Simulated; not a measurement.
# Timings for C22H20OS: PBE, RPA@PBE and more

C22H20OS (SMILES CC(=O)SCCCCc1ccc2ccc3cccc4ccc1c2c34) has 44 atoms, and is taken here as neutral and with spin multiplicity 1. A run at the RPA@PBE/def2-SVP level (440 basis functions) took 8.0 s, on one NVIDIA H100 GPU and 2 threads of an AMD EPYC 7R13 (Zen 3), building on an earlier run. Every run below took under ten seconds.

Neighbour distances: C–S 1.80 to 1.83 Å, C–O 1.22 Å, C–C 1.37 to 1.54 Å, C–H 1.10 to 1.11 Å. Single points, run with an electronic-structure code. Settings: no search from other starts. Each run used one NVIDIA H100 GPU and 2 threads of an AMD EPYC 7R13 (Zen 3).

| Method | Basis | Energy (hartree) | Correlation energy (hartree) | HOMO–LUMO gap (eV) | Dipole (D) | Wall time | Notes |
| --- | --- | --- | --- | --- | --- | --- | --- |
| PBE-D4 | def2-TZVP (870 functions) | −1322.91650 | – | 2.52 | 1.50 | 9.5 s | density fitting; started from an earlier run; also forces |
| r²SCAN-D4 | def2-TZVP (870 functions) | −1323.67437 | – | 2.71 | – | 8.0 s | density fitting; started from an earlier run |
| HF | 6-31G (260 functions) | −1316.78127 | – | 8.46 | – | 5.5 s |  |
| LC-ωPBE | def2-TZVP (870 functions) | −1323.40061 | – | 7.71 | – | 8.0 s | density fitting; started from an earlier run |
| r²SCAN0-D4 | def2-TZVP (870 functions) | −1323.56044 | – | 4.05 | – | 7.0 s | density fitting; started from an earlier run |
| r²SCANh-D4 | def2-TZVP (870 functions) | −1323.62676 | – | 3.24 | – | 6.0 s | density fitting; started from an earlier run |
| MP2 | def2-SVP (440 functions) | −1319.60679 | −3.22280 | – | – | 9.5 s | 28 frozen orbitals; started from an earlier run |
| RPA@PBE | def2-SVP (440 functions) | −1321.22984 | −5.02428 | – | – | 8.0 s | 28 frozen orbitals; started from an earlier run |

No ratio to PBE-D4/def2-TZVP is drawn for the higher levels, since the runs differ in settings.

The RPA@PBE/def2-SVP run was launched with `dft run in.yaml --threads 2 --pin off --events-out ev --progress --plain --max-ram 32768MiB --backend cuda --devices 0, --max-vram 18GiB`.

Each time is the wall time of a single run on a host shared with other jobs, which makes it rough. Other jobs may have used the GPU too. The program was a development build of December 2026, and later builds may differ in speed. Results belong to these settings; their convergence is not shown here.
